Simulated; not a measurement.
# Timings for C4H4BrCl2F: r²SCAN, CCSD(T) and more

C4H4BrCl2F (SMILES C=CC(Cl)(Cl)C(F)Br) has 12 atoms, and is taken here as neutral and with spin multiplicity 1. A run at the CCSD(T)/def2-SVP level (158 basis functions) took 17 s, on 4 threads of an AMD EPYC 9R45 (Zen 5).

Neighbour distances include: C–Br 1.95 Å, C–Cl 1.79 to 1.80 Å, C–F 1.35 Å, C–C 1.33 to 1.54 Å. Single points, computed with an electronic-structure code. Hardware for each run: 4 threads of an AMD EPYC 9R45 (Zen 5).

| Method | Basis | Energy (hartree) | Correlation energy (hartree) | Wall time | Notes |
| --- | --- | --- | --- | --- | --- |
| MP2 | def2-TZVPP (343 functions) | −3746.29249 | −1.56383 | 5.1 s | 24 frozen orbitals |
| CCSD(T) | def2-SVP (158 functions) | −3745.11961 | −1.32104 | 17 s | 24 frozen orbitals |

No cost ratio is given, since the runs differ in settings.

Another geometry was used too. Neighbour distances include: C–Br 1.95 Å, C–Cl 1.79 to 1.81 Å, C–F 1.35 Å, C–C 1.32 to 1.52 Å. Single point, computed with an electronic-structure code. Settings: def2-SVP (158 functions); no search from other starts. r²SCAN-D4 took 0.82 s on 4 threads of an AMD EPYC 9R45 (Zen 5). Result: energy −3748.20382 hartree.

The CCSD(T)/def2-SVP run was launched with `dft run input.yaml --threads 4 --pin off --max-ram 7830MiB --events-out events.jsonl --progress --plain --runs-dir runs`.

Each time is the wall time of a single run on a host shared with other jobs, which makes it rough. The times of the program are those of a development build of December 2026. Unless noted, its times include a search for a lower state from other starts. The results hold for the settings shown, and need not be converged.
